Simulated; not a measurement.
# YSeF: results and run times by method

The system is a crystal of composition YSeF. A run at the r²SCAN level (3 atoms, 12×12×8 k mesh) finished in 9.1 s, on 1 thread of an Intel Xeon 6975P-C (Granite Rapids), building on an earlier run.

Cell: 3 atoms, space group P-6m2, edges of 3.966, 3.966 and 3.967 Å, angles of 90°, 90° and 120°, 18.01 Å³ per atom. Single points, run with an electronic-structure code. Settings: a 12×12×8 k mesh; no spin polarisation. Each run used 1 thread of an Intel Xeon 6975P-C (Granite Rapids).
- PBE-D3(BJ) (plane waves to 420 eV with PAW; also forces, stress, bands on a path, DOS, Bader charges, populations and fields on a grid): 29 s; gap 1.43 eV, pressure 0.0 GPa
- r²SCAN (plane waves to 500 eV with PAW; started from an earlier run; also analysis of states): 9.1 s; gap 1.87 eV

No ratio is drawn from the two times, since the runs differ in settings.

The r²SCAN run was launched with `dft run input.yaml --threads 1 --pin off --max-ram 2560MiB --backend cpu --events-out ev --progress --plain --runs-dir out`.

Times are wall-clock times, each measured once on a host shared with other jobs, which makes it rough. The program was a development build of December 2026, and later builds may differ in speed. Gaps are read on the k mesh, which can miss the band edges. The results hold for the settings shown, and need not be converged.
